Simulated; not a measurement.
# C2H7LiO2Sn at 2 levels of theory: results, times and hardware

C2H7LiO2Sn has 13 atoms, and is taken here as neutral and with spin multiplicity 1. A run at the r²SCAN-D4/def2-SVP level (126 basis functions) finished in 6.0 s, on 2 threads of an Intel Xeon at 2.5 GHz (Skylake/Cascade Lake). Every run below took under ten seconds.

Neighbour distances include: Sn–O 2.26 to 2.27 Å, Li–Sn 2.84 Å, C–O 1.40 Å, Li–O 1.74 Å. Single points, computed with an electronic-structure code. Hardware for each run: 2 threads of an Intel Xeon at 2.5 GHz (Skylake/Cascade Lake).

| Method | Basis | Energy (hartree) | Wall time | Notes |
| --- | --- | --- | --- | --- |
| r²SCAN-D4 | def2-SVP (126 functions) | −452.53540 | 6.0 s | no search from other starts; core potential |
| HF | STO-3G (59 functions) | −6197.28775 | 2.8 s |  |

No cost ratio is given, since the runs differ in settings.

The r²SCAN-D4/def2-SVP run was launched with `dft run input.yaml --threads 2 --pin off --max-ram 4350MiB --events-out events.jsonl --progress --plain --runs-dir runs`.

Each time is the wall time of a single run on a host shared with other jobs, which makes it rough. The program was a development build of December 2026, and later builds may differ in speed. Unless noted, its times include a search for a lower state from other starts. Results belong to these settings; their convergence is not shown here.
